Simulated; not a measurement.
# How long does CCSD(T) take for Pb2O?

Pb2O has 3 atoms, and is taken here as neutral and with spin multiplicity 5, which need not be its ground state. A run at the CCSD(T)/def2-TZVPP level (131 basis functions) took 12 s, on 4 threads of an Arm Neoverse V2, building on an earlier run. Every run below took under a minute.

Neighbour distances: Pb–Pb 3.27 Å, Pb–O 2.37 Å. Single points, computed with an electronic-structure code. Settings: unrestricted; no search from other starts; core potential; started from an earlier run. Hardware for each run: 4 threads of an Arm Neoverse V2.

| Method | Basis | Energy (hartree) | Correlation energy (hartree) | Wall time | Notes |
| --- | --- | --- | --- | --- | --- |
| PBE-D4 | def2-TZVP (131 functions) | −460.91365 | – | 1.6 s |  |
| B97M-V | def2-TZVP (131 functions) | −460.88936 | – | 7.0 s |  |
| r²SCAN-D4 | def2-TZVP (131 functions) | −461.07603 | – | 7.0 s |  |
| B3LYP-D4 | def2-TZVP (131 functions) | −461.06627 | – | 3.8 s |  |
| PBE0-D4 | def2-TZVP (131 functions) | −460.84738 | – | 3.9 s |  |
| ωB97X-V | def2-TZVP (131 functions) | −460.82281 | – | 14 s |  |
| B2PLYP | def2-TZVP (131 functions) | −460.42049 | – | 3.6 s | 9 frozen orbitals |
| MP2 | def2-TZVP (131 functions) | −459.47418 | −0.92866 | 1.6 s | 9 frozen orbitals |
| RPA@PBE | def2-TZVP (131 functions) | −459.74251 | −1.24991 | 2.9 s | 9 frozen orbitals |
| CCSD(T) | def2-TZVPP (131 functions) | −459.45542 | −0.90989 | 12 s | 9 frozen orbitals |

No ratio to PBE-D4/def2-TZVP is drawn for the higher levels, because of different settings or a start from an earlier run.

The CCSD(T)/def2-TZVPP run was launched with `dft run in.yaml --threads 4 --pin off --events-out ev --progress --plain --max-ram 3916MiB`.

Times are wall-clock times, each measured once on a host shared with other jobs, which makes it rough. The times of the program are those of a development build of December 2026. Results belong to these settings; their convergence is not shown here.
